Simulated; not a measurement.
# C22H13BO9S at 3 levels of theory: results, times and hardware

C22H13BO9S has 46 atoms, and is taken here with a charge of −1 and with spin multiplicity 2. A run at the PBE0-D4/def2-SVP level (531 basis functions) finished in 34 s, on one NVIDIA H100 GPU and 2 threads of an AMD EPYC 7R13 (Zen 3). Every run below took under a minute.

Neighbour distances include: C–S 1.77 to 1.81 Å, C–O 1.21 to 1.37 Å, B–O 1.45 to 1.50 Å, C–C 1.39 to 1.56 Å. No bond of normal length joins C4BO8 and C18H13OS, which come within 2.27 Å. Single points, computed with an electronic-structure code. Settings: def2-SVP (531 functions); unrestricted; no search from other starts; density fitting. Hardware for each run: one NVIDIA H100 GPU and 2 threads of an AMD EPYC 7R13 (Zen 3).

| Method | Energy (hartree) | Wall time | Notes |
| --- | --- | --- | --- |
| BLYP-D4 | −1944.90939 | 11 s | started from an earlier run |
| PBE-D4 | −1943.35683 | 15 s | started from an earlier run |
| PBE0-D4 | −1943.39815 | 34 s |  |

No ratio to PBE-D4 is drawn for PBE0-D4, since the runs differ in settings. The highest filled level lies above zero in at least one run, where the extra charge is then held only by the finite basis.

The PBE0-D4 run was launched with `dft run in.yaml --threads 2 --pin off --events-out ev --progress --plain --max-ram 20480MiB --backend cuda --devices 0, --max-vram 18GiB`.

Times are wall-clock times, each measured once on a shared host, where other jobs can slow it. Other jobs may have used the GPU too. The program was a development build of December 2026, and later builds may differ in speed. The results hold for the settings shown, and need not be converged.
